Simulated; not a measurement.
# BSi2PH8: results and run times by method

BSi2PH8 (SMILES BP([SiH3])[SiH3]) has 12 atoms, and is taken here as neutral and with spin multiplicity 1. A run at the CCSD(T)/def2-SVP level (108 basis functions) took 3.6 s, on 2 threads of an Intel Xeon 6975P-C (Granite Rapids). Every run below took under ten seconds.

Neighbour distances: Si–P 2.25 Å, B–P 1.86 Å, Si–H 1.49 Å, B–H 1.20 Å. Single points, computed with an electronic-structure code. Each run used 2 threads of an Intel Xeon 6975P-C (Granite Rapids).
- PBE0 (def2-TZVPD, 238 functions; also forces): 5.4 s; energy −949.60562 hartree, HOMO–LUMO gap 5.41 eV, dipole 0.88 D
- MP2 (def2-TZVPP, 269 functions; 16 frozen orbitals): 3.9 s; energy −948.49661 hartree, correlation energy −0.51516 hartree
- CCSD(T) (def2-SVP, 108 functions; 16 frozen orbitals): 3.6 s; energy −948.13011 hartree, correlation energy −0.49953 hartree

No ratio to PBE0/def2-TZVPD is drawn for MP2/def2-TZVPP or CCSD(T)/def2-SVP, since the runs differ in settings.

Another geometry was used too. Neighbour distances: Si–P 2.22 Å, B–P 1.82 Å, Si–H 1.46 to 1.47 Å, B–H 1.17 Å. Single point, run with an electronic-structure code. Settings: def2-SVP (108 functions); no search from other starts. r²SCAN-D4 took 1.0 s on 2 threads of an Intel Xeon 6975P-C (Granite Rapids). Result: energy −949.57300 hartree, HOMO–LUMO gap 4.22 eV.

The CCSD(T)/def2-SVP run was launched with `dft run input.yaml --threads 2 --pin off --max-ram 4350MiB --events-out events.jsonl --progress --plain --runs-dir runs`.

Each time is the wall time of a single run on a shared host, where other jobs can slow it. The times of the program are those of a development build of December 2026. Unless noted, its times include a search for a lower state from other starts. Results belong to these settings; their convergence is not shown here.
